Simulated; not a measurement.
# Timings for C5H7N: PBE, B3LYP and more

C5H7N (SMILES C=CCCC#N) has 13 atoms, and is taken here as neutral and with spin multiplicity 1. A geometry optimisation at the B3LYP-D4/def2-TZVPP level (284 basis functions) needed 61 s, on 4 threads of an Intel Xeon Platinum 8375C (Ice Lake). Every run below took under five minutes.

Neighbour distances at the start: C–N 1.17 Å, C–C 1.34 to 1.55 Å, C–H 1.10 to 1.11 Å. Geometry optimisations, computed with an electronic-structure code.
- PBE-D4 (def2-SVP, 119 functions): 13 s on 4 threads of an Arm Neoverse N1; energy −248.95339 hartree, dipole 3.64 D
- r²SCAN-D4 (def2-TZVPP, 284 functions): 51 s on 4 threads of an Intel Xeon Platinum 8375C (Ice Lake); energy −249.40061 hartree, dipole 4.01 D
- HF (6-31G*, 104 functions): 15 s on 4 threads of an Arm Neoverse N1; energy −247.83938 hartree, dipole 4.06 D
- B3LYP-D4 (def2-TZVPP, 284 functions): 61 s on 4 threads of an Intel Xeon Platinum 8375C (Ice Lake); energy −249.57634 hartree, dipole 3.97 D
- PBE0-D4 (def2-TZVPP, 284 functions): 28 s on 4 threads of an AMD EPYC 7R13 (Zen 3); energy −249.25263 hartree, dipole 3.98 D

No ratio to PBE-D4/def2-SVP is drawn for r²SCAN-D4/def2-TZVPP, B3LYP-D4/def2-TZVPP or PBE0-D4/def2-TZVPP, since the runs differ in hardware and settings.

The B3LYP-D4/def2-TZVPP run was launched with `dft run input.yaml --threads 4 --pin off --max-ram 10240MiB --backend cpu --events-out ev --progress --plain --runs-dir out`.

Times are wall-clock times, each measured once on a shared host, where other jobs can slow it. The times of the program are those of a development build of December 2026. Unless noted, its times include a search for a lower state from other starts. Results belong to these settings; their convergence is not shown here.
